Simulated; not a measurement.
# Timings for CH2AlN: PBE, CCSD(T) and more

CH2AlN has 5 atoms, and is taken here with a charge of +1 and with spin multiplicity 2. A run at the CCSD(T)/def2-TZVPP level (132 basis functions) needed 20 s, on 2 threads of an Arm Neoverse V1.

Neighbour distances include: Al–N 1.84 Å, Al–C 1.83 Å, C–N 1.29 Å, Al–H 1.56 Å. Single points, computed with an electronic-structure code. Settings: unrestricted. Hardware for each run: 2 threads of an Arm Neoverse V1.

| Method | Basis | Energy (hartree) | Correlation energy (hartree) | Wall time | Notes |
| --- | --- | --- | --- | --- | --- |
| PBE-D4 | def2-TZVPP (132 functions) | −335.91792 | – | 1.7 s |  |
| r²SCAN-D4 | def2-TZVPP (132 functions) | −336.08690 | – | 3.9 s |  |
| B3LYP-D4 | def2-TZVPP (132 functions) | −336.19248 | – | 2.6 s |  |
| PBE0-D4 | def2-TZVPP (132 functions) | −335.93984 | – | 2.4 s |  |
| ωB97M-V | def2-TZVPP (132 functions) | −336.11752 | – | 7.0 s |  |
| B2PLYP | def2-TZVPP (132 functions) | −335.97650 | – | 3.8 s | 7 frozen orbitals |
| MP2 | def2-QZVPP (244 functions) | −335.52650 | −0.39784 | 12 s | 7 frozen orbitals |
| CCSD(T) | def2-TZVPP (132 functions) | −335.53790 | −0.42041 | 20 s | 7 frozen orbitals |

No ratio to PBE-D4/def2-TZVPP is drawn for the higher levels, because of different settings or searches for a lower state.

The CCSD(T)/def2-TZVPP run was launched with `dft run in.yaml --threads 2 --pin off --events-out ev --progress --plain --max-ram 4352MiB`.

Times are wall-clock times, each measured once on a host shared with other jobs, which makes it rough. The program was a development build of December 2026, and later builds may differ in speed. Unless noted, its times include a search for a lower state from other starts. Results belong to these settings; their convergence is not shown here.
